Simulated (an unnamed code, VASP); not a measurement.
# Timings for B2SbAs: PBE, G₀W₀@PBE and more

The system is a crystal of composition B2SbAs. A run at the G₀W₀@PBE level (4 atoms, 4×4×4 k mesh) finished in 13 min in the unnamed code, on 2 threads of an Arm Neoverse V1.

Cell: 4 atoms, space group R3m, edges of 6.164 Å, angles of 33.5°, 15.90 Å³ per atom. Single points, computed with the unnamed code. Settings: no spin polarisation.

| Method | Basis | k mesh | Gap (eV) | Pressure (GPa) | Largest force (eV/Å) | Wall time | Hardware | Notes |
| --- | --- | --- | --- | --- | --- | --- | --- | --- |
| PBE | PAW, 420 eV | 8×8×8 | 0.73 | 1.7 | 0.066 | 10 s | 2 threads, Arm Neoverse N1 | also forces, stress and bands on a path |
| r²SCAN | PAW, 500 eV | 6×6×6 | 0.94 | 0.0 | 0.007 | 6.1 s | 4 threads, Arm Neoverse N1 | also forces and stress |
| HSE06 | PAW, 420 eV | 4×4×4 | 1.39 | −1.2 | 0.045 | 44 s | 4 threads, Arm Neoverse V1 | also forces, stress and bands on a path |
| PBE0 | PAW, 420 eV | 6×6×6 | 2.02 | −1.5 | 0.046 | 4.1 min | 2 threads, Arm Neoverse V2 | also forces, stress and bands on a path |
| G₀W₀@HSE06 | PAW, 420 eV | 4×4×4 | 1.47 | – | – | 5.2 min | 2 threads, Arm Neoverse V1 | 239 empty bands; screening to 140 eV; contour deformation |
| G₀W₀@LDA | PAW, 420 eV | 4×4×4 | 1.24 | – | – | 3.1 min | 2 threads, Arm Neoverse V1 | 239 empty bands; screening to 140 eV; contour deformation |
| G₀W₀@PBE | PAW, 420 eV | 4×4×4 | 1.28 | – | – | 13 min | 2 threads, Arm Neoverse V1 | 439 empty bands; screening to 210 eV; contour deformation |

No ratio to PBE is drawn for the higher levels, since the runs differ in hardware and settings. The 1.47 eV of G₀W₀@HSE06 is a quasiparticle gap; its starting point has 1.39 eV.

The cell is the same as above. Single points, computed with VASP 6.6.1. Settings: a 4×4×4 k mesh; no spin polarisation. Hardware for each run: 1 MPI rank on an AMD EPYC (Zen 5).

| Method | Basis | Gap (eV) | Pressure (GPa) | Largest force (eV/Å) | Notes |
| --- | --- | --- | --- | --- | --- |
| PBE | PAW (As, B, Sb), 500 eV | 0.80 | 2.4 | 0.070 | also forces and stress |
| r²SCAN | PAW (As, B, Sb), 550 eV | 0.94 | 0.5 | 0.066 | also forces and stress |
| HSE06 | PAW (As, B, Sb), 420 eV | 1.41 | −1.6 | 0.064 | also forces and stress |
| G₀W₀@PBE | PAW (As_GW, B_GW, Sb_d_GW), 500 eV | 1.21 | – | – | 252 bands; screening to 140 eV; PRECFOCK = Fast |

The 1.21 eV of G₀W₀@PBE is a quasiparticle gap; its starting point has 0.81 eV. r²SCAN and HSE06 include a first step with PBE.

Starting cell: 4 atoms, space group R3m, edges of 6.161 Å, angles of 33.5°, 15.90 Å³ per atom. Relaxation of cell and atoms, run with VASP 6.6.1. Settings: plane waves to 550 eV with PAW (As, B, Sb); a 12×12×12 k mesh; no spin polarisation; r²SCAN with 1 MPI rank on an AMD EPYC (Zen 5). Result: relaxed volume 15.95 Å³/atom, gap 0.84 eV.

r²SCAN includes a first relaxation with PBE.

The G₀W₀@PBE (unnamed code) run was launched with `dft run input.yaml --threads 2 --pin off --max-ram 3686MiB --backend cpu --events-out ev --progress --plain --runs-dir out`.

Times are wall-clock times, each measured once on a shared host, where other jobs can slow it. The times of the unnamed code are those of a development build of December 2026. Gaps are read on the k mesh, which can miss the band edges. Results belong to these settings; their convergence is not shown here.
